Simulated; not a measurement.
# The cost of calculations on C2H3LiSi

C2H3LiSi has 7 atoms, and is taken here as neutral and with spin multiplicity 1. A run at the CCSD(T)/def2-TZVPP level (165 basis functions) took 20 s, on 2 threads of an Arm Neoverse V2. Every run below took under a minute.

Neighbour distances include: Si–C 2.01 to 2.20 Å, Li–Si 2.55 Å, C–C 1.26 Å, Li–C 1.96 Å. Single points, computed with an electronic-structure code. Settings: def2-TZVPP (165 functions). Each run used 2 threads of an Arm Neoverse V2.
- PBE-D4: 1.6 s; energy −374.70513 hartree
- r²SCAN-D4: 3.6 s; energy −374.89771 hartree
- B3LYP-D4: 2.3 s; energy −375.01570 hartree
- PBE0-D4: 2.1 s; energy −374.73897 hartree, HOMO–LUMO gap 4.47 eV
- ωB97M-V: 8.0 s; energy −374.91420 hartree
- CCSD(T) (7 frozen orbitals): 20 s; energy −374.33793 hartree, correlation energy −0.53658 hartree

At the same numerical settings on the same kind of machine, r²SCAN-D4 took about 2.2 times as long as PBE-D4, ωB97M-V about 4.9 times and CCSD(T) about 12 times.

The CCSD(T) run was launched with `dft run in.yaml --threads 2 --pin off --events-out ev --progress --plain --max-ram 4352MiB`.

Each time is the wall time of a single run on a shared host, where other jobs can slow it. The program was a development build of December 2026, and later builds may differ in speed. Unless noted, its times include a search for a lower state from other starts. The results hold for the settings shown, and need not be converged.
